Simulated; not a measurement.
# What PBE and HSE06 cost for Ni5Al

Ni5Al has 6 atoms, and is taken here with a charge of +1 and with spin multiplicity 1. A run at the HSE06-D4/def2-TZVP level (262 basis functions) needed 21 s, on 4 threads of an Arm Neoverse V2, building on an earlier run. Every run below took under five minutes.

Neighbour distances: Ni–Ni 2.21 to 2.43 Å, Ni–Al 2.24 to 2.33 Å. Single points, run with an electronic-structure code. Settings: def2-TZVP (262 functions); no search from other starts; started from an earlier run. Each run used 4 threads of an Arm Neoverse V2.
- PBE-D4 (also forces): 12 s; energy −7782.73744 hartree
- r²SCAN-D4: 24 s; energy −7783.85953 hartree, HOMO–LUMO gap 0.07 eV
- HSE06-D4: 21 s; energy −7782.47538 hartree, HOMO–LUMO gap 1.12 eV
- PBE0-D4: 29 s; energy −7782.50077 hartree, HOMO–LUMO gap 1.87 eV
- ωB97M-V: 97 s; energy −7783.33752 hartree, HOMO–LUMO gap 5.78 eV

No ratio to PBE-D4 is drawn for the higher levels, since the runs differ in settings.

The HSE06-D4 run was launched with `dft run in.yaml --threads 4 --pin off --events-out ev --progress --plain --max-ram 4787MiB`.

Each time is the wall time of a single run on a shared host, where other jobs can slow it. The times of the program are those of a development build of December 2026. The results hold for the settings shown, and need not be converged.
